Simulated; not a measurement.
# SnGe6: results and run times by method

SnGe6 has 7 atoms, and is taken here as neutral and with spin multiplicity 3, which need not be its ground state. A run at the r²SCAN-D4/def2-SVP level (218 basis functions) needed 38 s, on 4 threads of an Arm Neoverse V1, building on an earlier run. Every run below took under a minute.

Neighbour distances: Sn–Ge 2.87 to 2.88 Å, Ge–Ge 2.65 to 2.79 Å. Single points, computed with an electronic-structure code. Settings: def2-SVP (218 functions); unrestricted; no search from other starts; core potential. Hardware for each run: 4 threads of an Arm Neoverse V1.

| Method | Energy (hartree) | Wall time | Notes |
| --- | --- | --- | --- |
| PBE-D4 | −12673.07454 | 16 s |  |
| r²SCAN-D4 | −12674.96334 | 38 s | started from an earlier run |

No ratio is drawn from the two times, since the runs differ in settings.

The r²SCAN-D4 run was launched with `dft run in.yaml --threads 4 --pin off --events-out ev --progress --plain --max-ram 4787MiB`.

Times are wall-clock times, each measured once on a host shared with other jobs, which makes it rough. The program was a development build of December 2026, and later builds may differ in speed. The results hold for the settings shown, and need not be converged.
